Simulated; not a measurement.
# What r²SCAN and CCSD(T) cost for C6H5NO2

C6H5NO2 (SMILES COc1cc(C#N)co1) has 14 atoms, and is taken here as neutral and with spin multiplicity 1. A run at the CCSD(T)/def2-SVP level (151 basis functions) took 3.0 min, on 2 threads of an AMD EPYC (Zen 3).

Neighbour distances: C–O 1.32 to 1.42 Å, C–N 1.17 Å, C–C 1.37 to 1.45 Å, C–H 1.09 to 1.10 Å. Single points, computed with an electronic-structure code. Each run used 2 threads of an AMD EPYC (Zen 3).
- MP2 (def2-TZVPP, 349 functions; 9 frozen orbitals): 61 s; energy −436.00038 hartree, correlation energy −1.59228 hartree
- CCSD(T) (def2-SVP, 151 functions; 9 frozen orbitals): 3.0 min; energy −435.29119 hartree, correlation energy −1.38476 hartree

No ratio is drawn from the two times, since the runs differ in settings.

Another geometry was used too. Neighbour distances: C–O 1.34 to 1.41 Å, C–N 1.15 Å, C–C 1.36 to 1.43 Å, C–H 1.07 to 1.09 Å. Single point, computed with an electronic-structure code. Settings: def2-SVP (151 functions); no search from other starts. r²SCAN-D4 took 6.3 s on 2 threads of an AMD EPYC (Zen 3). Result: energy −436.22767 hartree, HOMO–LUMO gap 4.23 eV.

The CCSD(T)/def2-SVP run was launched with `dft run input.yaml --threads 2 --pin off --max-ram 5220MiB --events-out events.jsonl --progress --plain --runs-dir runs`.

Each time is the wall time of a single run on a host shared with other jobs, which makes it rough. The program was a development build of December 2026, and later builds may differ in speed. Unless noted, its times include a search for a lower state from other starts. Results belong to these settings; their convergence is not shown here.
